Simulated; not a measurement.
C2H3AsCoNO3: results and run times by method

C2H3AsCoNO3 has 11 atoms, and is taken here as neutral and with spin multiplicity 1. A run at the RPA@PBE/def2-TZVP level (297 basis functions) took 15 s, on 4 threads of an Arm Neoverse V1, building on an earlier run. Every run below took under five minutes.

Neighbour distances include: Co–As 2.29 Å, Co–N 1.64 Å, Co–C 1.77 Å, N–O 1.16 Å. Single points, computed with an electronic-structure code. Settings: no search from other starts. Each one ran with 4 threads of an Arm Neoverse V1.

Method     Basis                      Energy (hartree)  Correlation energy (hartree)  HOMO–LUMO gap (eV)  Dipole (D)  Wall time  Notes
PBE-D4     def2-TZVP (297 functions)  −3976.40178       –                             2.75                –           4.8 s      started from an earlier run
r²SCAN-D4  def2-TZVP (297 functions)  −3977.11358       –                             3.00                –           10 s       started from an earlier run
HF         STO-3G (69 functions)      −3927.14375       –                             8.73                –           1.8 s
B3LYP-D4   def2-TZVP (297 functions)  −3977.35561       –                             4.41                3.35        16 s       started from an earlier run; also forces
PBE0-D4    def2-TZVP (297 functions)  −3976.35496       –                             4.87                –           13 s       started from an earlier run
B2PLYP     def2-TZVP (297 functions)  −3976.57170       –                             –                   –           19 s       20 frozen orbitals; started from an earlier run
MP2        def2-TZVP (297 functions)  −3974.31387       −2.33980                      –                   –           90 s       20 frozen orbitals; started from an earlier run
RPA@PBE    def2-TZVP (297 functions)  −3975.08854       −3.32113                      –                   –           15 s       20 frozen orbitals; started from an earlier run

No ratio to PBE-D4/def2-TZVP is drawn for the higher levels, because of different settings or a start from an earlier run.

The RPA@PBE/def2-TZVP run was launched with:
    dft run in.yaml --threads 4 --pin off --events-out ev --progress --plain --max-ram 4787MiB

Times are wall-clock times, each measured once on a shared host, where other jobs can slow it. The program was a development build of December 2026, and later builds may differ in speed. The results hold for the settings shown, and need not be converged.
